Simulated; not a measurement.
# The cost of calculations on Si20H28

Si20H28 has 48 atoms, and is taken here as neutral and with spin multiplicity 1. A run at the RPA@PBE/def2-SVP level (500 basis functions) needed 8.0 s, on one NVIDIA H100 GPU and 2 threads of an AMD EPYC 7R13 (Zen 3), building on an earlier run. Every run below took under ten seconds.

Neighbour distances: Si–Si 2.35 to 2.36 Å, Si–H 1.51 Å. Single points, computed with an electronic-structure code. Settings: no search from other starts. Hardware for each run: one NVIDIA H100 GPU and 2 threads of an AMD EPYC 7R13 (Zen 3).

| Method | Basis | Energy (hartree) | Correlation energy (hartree) | HOMO–LUMO gap (eV) | Dipole (D) | Wall time | Notes |
| --- | --- | --- | --- | --- | --- | --- | --- |
| LDA | def2-SVP (500 functions) | −5781.80686 | – | 3.98 | – | 3.4 s | density fitting; started from an earlier run |
| PBE-D4 | def2-SVP (500 functions) | −5802.21222 | – | 4.07 | 0.08 | 5.0 s | density fitting; started from an earlier run; also forces |
| r²SCAN-D4 | def2-SVP (500 functions) | −5804.65676 | – | 4.41 | – | 5.5 s | density fitting; started from an earlier run |
| HF | STO-3G (208 functions) | −5728.88289 | – | 14.62 | – | 2.1 s |  |
| PBE0-D4 | def2-SVP (500 functions) | −5802.81007 | – | 5.68 | – | 3.9 s | density fitting; started from an earlier run |
| PBE-QIDH | def2-SVP (500 functions) | −5800.80044 | – | – | – | 6.0 s | 100 frozen orbitals; density fitting; started from an earlier run |
| MP2 | def2-SVP (500 functions) | −5795.22613 | −1.95721 | – | – | 5.5 s | 100 frozen orbitals; started from an earlier run |
| RPA@PBE | def2-SVP (500 functions) | −5796.73306 | −3.69678 | – | – | 8.0 s | 100 frozen orbitals; started from an earlier run |

No ratio to PBE-D4/def2-SVP is drawn for the higher levels, since the runs differ in settings.

The RPA@PBE/def2-SVP run was launched with `dft run in.yaml --threads 2 --pin off --events-out ev --progress --plain --max-ram 20480MiB --backend cuda --devices 0, --max-vram 18GiB`.

Each time is the wall time of a single run on a host shared with other jobs, which makes it rough. Other jobs may have used the GPU too. The program was a development build of December 2026, and later builds may differ in speed. Results belong to these settings; their convergence is not shown here.
